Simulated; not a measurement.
Al2F at 12 levels of theory: results, times and hardware

Al2F has 3 atoms, and is taken here with a charge of +1 and with spin multiplicity 5, which need not be its ground state. A run at the CCSDT(Q)/cc-pVTZ level (98 basis functions) took 20 s, on one NVIDIA H100 GPU and 2 threads of an AMD EPYC 7R13 (Zen 3).

Neighbour distances: Al–Al 2.34 Å, Al–F 1.65 Å. Single points, computed with an electronic-structure code. Settings: unrestricted.

Method    Basis                       Energy (hartree)  Correlation energy (hartree)  Wall time  Hardware                                            Notes
LDA       cc-pVTZ (98 functions)      −581.56025        –                             2.8 s      1 × NVIDIA H100 + 2 threads, AMD EPYC 7R13 (Zen 3)
PBE       cc-pVTZ (98 functions)      −583.93719        –                             1.8 s      1 × NVIDIA H100 + 2 threads, AMD EPYC 7R13 (Zen 3)
r²SCAN    cc-pVTZ (98 functions)      −584.22463        –                             1.5 s      1 × NVIDIA H100 + 2 threads, AMD EPYC 7R13 (Zen 3)
HF        cc-pVTZ (98 functions)      −582.96590        –                             2.3 s      1 thread, AMD EPYC 7R13 (Zen 3)
B3LYP     cc-pVTZ (98 functions)      −584.32650        –                             1.7 s      1 × NVIDIA H100 + 2 threads, AMD EPYC 7R13 (Zen 3)
PBE0      cc-pVTZ (98 functions)      −583.97999        –                             1.4 s      1 × NVIDIA H100 + 2 threads, AMD EPYC 7R13 (Zen 3)
ωB97M-V   cc-pVTZ (98 functions)      −584.22525        –                             2.6 s      1 × NVIDIA H100 + 2 threads, AMD EPYC 7R13 (Zen 3)
B2PLYP    cc-pVTZ (98 functions)      −584.01109        –                             1.8 s      1 × NVIDIA H100 + 2 threads, AMD EPYC 7R13 (Zen 3)  11 frozen orbitals
MP2       cc-pVDZ (50 functions)      −583.13329        −0.23100                      5.5 s      1 thread, Intel Xeon at 2.5 GHz                     11 frozen orbitals
RPA@PBE   cc-pVTZ (98 functions)      −583.45187        −0.53178                      3.3 s      1 × NVIDIA H100 + 2 threads, AMD EPYC 7R13 (Zen 3)  11 frozen orbitals
CCSD(T)   cc-pVTZ (98 functions)      −583.28724        −0.32133                      8.5 s      1 × NVIDIA H100 + 2 threads, AMD EPYC 7R13 (Zen 3)  11 frozen orbitals
CCSD(T)   def2-QZVPP (197 functions)  −583.33316        −0.34678                      29 s       4 threads, Arm Neoverse V2                          11 frozen orbitals
CCSDT(Q)  cc-pVTZ (98 functions)      −583.28817        −0.32225                      20 s       1 × NVIDIA H100 + 2 threads, AMD EPYC 7R13 (Zen 3)  11 frozen orbitals

No ratio to PBE/cc-pVTZ is drawn for the higher levels, because of different hardware or settings or searches for a lower state. CCSDT(Q)/cc-pVTZ lies 0.93 millihartree below CCSD(T)/cc-pVTZ. A busy host probably lengthened the run of MP2/cc-pVDZ.

The CCSDT(Q)/cc-pVTZ run was launched with:
    dft run in.yaml --threads 2 --pin off --events-out ev --progress --plain --max-ram 15360MiB --backend cuda --devices 0, --max-vram 18GiB

Times are wall-clock times, each measured once on a host shared with other jobs, which makes it rough. Other jobs may have used the GPU too. The times of the program are those of a development build of December 2026. Unless noted, its times include a search for a lower state from other starts. The results hold for the settings shown, and need not be converged.
